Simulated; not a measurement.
# The cost of calculations on C5H6GaN

C5H6GaN has 13 atoms, and is taken here as neutral and with spin multiplicity 1. A run at the r²SCAN-D4/def2-SVP level (146 basis functions) took 1.9 s, on 4 threads of an Arm Neoverse V1. Every run below took under ten seconds.

Neighbour distances include: Ga–N 1.91 Å, C–N 1.46 Å, C–C 1.20 to 1.45 Å, N–H 1.02 Å. No bond of normal length joins C5H4GaN, H and H, which come within 0.78 Å. Single points, computed with an electronic-structure code. Each run used 4 threads of an Arm Neoverse V1.

| Method | Basis | Energy (hartree) | Wall time | Notes |
| --- | --- | --- | --- | --- |
| r²SCAN-D4 | def2-SVP (146 functions) | −2172.99484 | 1.9 s | no search from other starts |
| HF | STO-3G (54 functions) | −2144.87959 | 0.85 s |  |

No ratio is drawn from the two times, since the runs differ in settings.

The r²SCAN-D4/def2-SVP run was launched with `dft run input.yaml --threads 4 --pin off --max-ram 7830MiB --events-out events.jsonl --progress --plain --runs-dir runs`.

Times are wall-clock times, each measured once on a shared host, where other jobs can slow it. The program was a development build of December 2026, and later builds may differ in speed. Unless noted, its times include a search for a lower state from other starts. Results belong to these settings; their convergence is not shown here.
